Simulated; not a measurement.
# Timings for MnAl15N16: r²SCAN and HSE06

The system is a supercell of composition MnAl15N16 with a charge of +1 per cell. A run at the HSE06 level (32 atoms, 1×1×1 shifted k mesh) took 95 s, on one NVIDIA H100 GPU and 4 threads of an AMD EPYC 7R13 (Zen 3). Every run below took under five minutes.

Cell: 32 atoms, edges of 6.228, 6.228 and 9.967 Å, angles of 90°, 90° and 120°, 10.46 Å³ per atom. Single points with forces, populations and analysis of states, run with an electronic-structure code. Settings: a 1×1×1 shifted k mesh; spin-polarised; symmetry off.
- r²SCAN (plane waves to 500 eV with PAW): 26 s on 4 threads of an AMD EPYC 7R13 (Zen 3); gap 1.05 eV, largest force 0.375 eV/Å, net moment 3.00 μB
- HSE06 (plane waves to 420 eV with PAW): 95 s on one NVIDIA H100 GPU and 4 threads of an AMD EPYC 7R13 (Zen 3); gap 2.42 eV, largest force 0.396 eV/Å, net moment 3.00 μB

No ratio is drawn from the two times, since the runs differ in hardware and settings.

The HSE06 run was launched with `dft run in.yaml --threads 4 --pin off --max-ram 61750MiB --runs-dir r --events-out ev --progress --plain --backend cuda --devices 0, --max-vram 37GiB`.

Each time is the wall time of a single run on a host shared with other jobs, which makes it rough. Other jobs may have used the GPU too. The times of the program are those of a development build of December 2026. With spin, its times can include a search for a lower state. Gaps lie between the cell's highest filled and lowest empty level on the k mesh. The 1×1×1 mesh is coarse, and a denser one would cost more. Results belong to these settings; their convergence is not shown here.
